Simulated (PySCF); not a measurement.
# What revPBE and B3LYP cost for YbNH3Cl3

YbNH3Cl3 has 8 atoms, and is taken here with a charge of −1 and with spin multiplicity 1. A run at the B3LYP level (114 basis functions) needed 8.1 s in PySCF, on 2 threads of an Arm Neoverse V2, building on an earlier run. Every run below took under ten seconds.

Neighbour distances: Yb–Cl 2.67 Å, Yb–N 2.59 Å, N–H 1.02 Å. Single points with forces, run with PySCF 2.14.0. Settings: Yb lcecp-0-SVP with ECP60, Cl def2-SVP, N def2-SVP, H def2-SVP (114 functions); density fitting; 14 f electrons in the core, outside the multiplicity; started from an earlier run. Each run used 2 threads of an Arm Neoverse V2.

| Method | Energy (hartree) | HOMO–LUMO gap (eV) | Wall time |
| --- | --- | --- | --- |
| revPBE | −1469.78502 | 4.28 | 7.5 s |
| B3LYP | −1470.08994 | 5.66 | 8.1 s |

No cost ratio is given, because of a start from an earlier run.

The B3LYP run was launched with `OMP_NUM_THREADS=2 python run.py`.

Each time is the wall time of a single run on a shared host, where other jobs can slow it. The results hold for the settings shown, and need not be converged.
